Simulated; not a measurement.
# The cost of calculations on C4H3N3O

C4H3N3O (SMILES N#Cc1cnn(O)c1) has 11 atoms, and is taken here as neutral and with spin multiplicity 1. A run at the r²SCAN-D4/def2-SVP level (127 basis functions) finished in 2.9 s, on 2 threads of an Arm Neoverse V2.

Neighbour distances include: N–O 1.36 Å, N–N 1.31 Å, C–N 1.15 to 1.33 Å, C–C 1.39 to 1.41 Å. Single points, run with an electronic-structure code. Each run used 2 threads of an Arm Neoverse V2.
- r²SCAN-D4 (def2-SVP, 127 functions; no search from other starts): 2.9 s; energy −393.10498 hartree, HOMO–LUMO gap 5.20 eV
- HF (STO-3G, 43 functions): 0.22 s; energy −386.32177 hartree

No cost ratio is given, since the runs differ in settings.

The r²SCAN-D4/def2-SVP run was launched with `dft run input.yaml --threads 2 --pin off --max-ram 5220MiB --events-out events.jsonl --progress --plain --runs-dir runs`.

Times are wall-clock times, each measured once on a shared host, where other jobs can slow it. The times of the program are those of a development build of December 2026. Unless noted, its times include a search for a lower state from other starts. Results belong to these settings; their convergence is not shown here.
